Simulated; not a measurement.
# How long does CCSDT(Q) take for BGeHF?

BGeHF has 4 atoms, and is taken here with a charge of +1 and with spin multiplicity 3, which need not be its ground state. A run at the CCSDT(Q)/cc-pVDZ level (60 basis functions) took 1.8 min, on 1 thread of an Intel Xeon Platinum 8259CL (Cascade Lake). Every run below took under five minutes.

Neighbour distances: Ge–F 1.74 Å, B–Ge 1.90 Å, Ge–H 1.53 Å. Single points, run with an electronic-structure code. Settings: cc-pVDZ (60 functions); unrestricted. Each one ran with 1 thread of an Intel Xeon Platinum 8259CL (Cascade Lake).

| Method | Energy (hartree) | Correlation energy (hartree) | Wall time | Notes |
| --- | --- | --- | --- | --- |
| LDA | −2197.70341 | – | 1.7 s |  |
| PBE | −2201.35266 | – | 4.1 s |  |
| r²SCAN | −2201.73792 | – | 9.0 s |  |
| HF | −2199.63785 | – | 3.8 s |  |
| B3LYP | −2201.84686 | – | 3.4 s |  |
| HSE06 | −2201.40407 | – | 3.9 s |  |
| ωB97M-V | −2201.64633 | – | 13 s |  |
| B2PLYP | −2201.28477 | – | 10 s | 16 frozen orbitals |
| RPA@PBE | −2200.09915 | −0.51038 | 7.0 s | 16 frozen orbitals |
| CCSD | −2199.95324 | −0.31540 | 16 s | 16 frozen orbitals |
| CCSD(T) | −2199.96118 | −0.32334 | 20 s | 16 frozen orbitals |
| CCSDT(Q) | −2199.96345 | −0.32559 | 1.8 min | 16 frozen orbitals |

No ratio to PBE is drawn for the higher levels, because of searches for a lower state. CCSDT(Q) lies 2.27 millihartree below CCSD(T).

The CCSDT(Q) run was launched with `dft run in.yaml --threads 1 --pin off --events-out ev --progress --plain --max-ram 2393MiB`.

Each time is the wall time of a single run on a host shared with other jobs, which makes it rough. The program was a development build of December 2026, and later builds may differ in speed. Unless noted, its times include a search for a lower state from other starts. Results belong to these settings; their convergence is not shown here.
